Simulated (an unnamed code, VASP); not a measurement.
SrRhI5 at 2 levels of theory: results, times and hardware

The system is a crystal of composition SrRhI5. A relaxation of cell and atoms at the r²SCAN+rVV10 level (7 atoms, 4×4×4 k mesh) needed 98 min in VASP, with 1 MPI rank on an Intel Xeon.

Starting cell: 7 atoms, space group P4/mmm, edges of 5.524, 5.524 and 7.502 Å, angles of 90°, 32.71 Å³ per atom. Relaxation of cell and atoms, computed with VASP 6.6.1. Settings: plane waves to 600 eV with PAW (I, Rh_pv, Sr_sv); a 4×4×4 k mesh; no spin polarisation. r²SCAN+rVV10 took 98 min with 1 MPI rank on an Intel Xeon. Result: relaxed volume 34.75 Å³/atom, no gap.

The time of r²SCAN+rVV10 includes a first step with PBE, which took 3.3 min.

Starting cell: 7 atoms, space group P1, edges of 5.460, 5.520 and 7.388 Å, angles of 90°, 90.4° and 90.7°, 31.81 Å³ per atom. Relaxation of cell and atoms, run with the unnamed code. Settings: plane waves to 420 eV with PAW; a 4×4×2 k mesh; no spin polarisation; PBEsol. Result: relaxed volume 36.98 Å³/atom, no gap.

Each step of the r²SCAN+rVV10 run was launched with:
    mpirun -np 1 vasp_std > vasp.out

Times are wall-clock times, each measured once on a host shared with other jobs, which makes it rough. The results hold for the settings shown, and need not be converged.
